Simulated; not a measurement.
How long does r²SCAN take for NaMgMn4O8?

The system is a crystal of composition NaMgMn4O8. A run at the r²SCAN level (14 atoms, 7×7×7 k mesh) needed 15 min, on 1 thread of an Arm Neoverse V1.

Cell: 14 atoms, space group C2/m, edges of 6.131, 6.131 and 6.162 Å, angles of 119.5°, 119.5° and 58.6°, 11.65 Å³ per atom. Single points with forces, stress, populations and field gradients, run with an electronic-structure code. Settings: a 7×7×7 k mesh; spin-polarised. Each run used 1 thread of an Arm Neoverse V1.

Method  Basis        Gap (eV)  Pressure (GPa)  Largest force (eV/Å)  Net moment (μB)  Wall time  Notes
PBE     PAW, 420 eV  none      −5.3            0.567                 8.90             15 min     also fields on a grid
r²SCAN  PAW, 500 eV  0.26      −8.7            0.653                 15.00            15 min

No cost ratio is given, since the runs differ in settings. The forces show that the atoms are well away from equilibrium.

The r²SCAN run was launched with:
    dft run input.yaml --threads 1 --pin off --max-ram 3072MiB --backend cpu --events-out ev --progress --plain --runs-dir out

Times are wall-clock times, each measured once on a host shared with other jobs, which makes it rough. The program was a development build of December 2026, and later builds may differ in speed. With spin, its times can include a search for a lower state. Gaps are read on the k mesh, which can miss the band edges. Some runs may not have reached the lowest state. The results hold for the settings shown, and need not be converged.
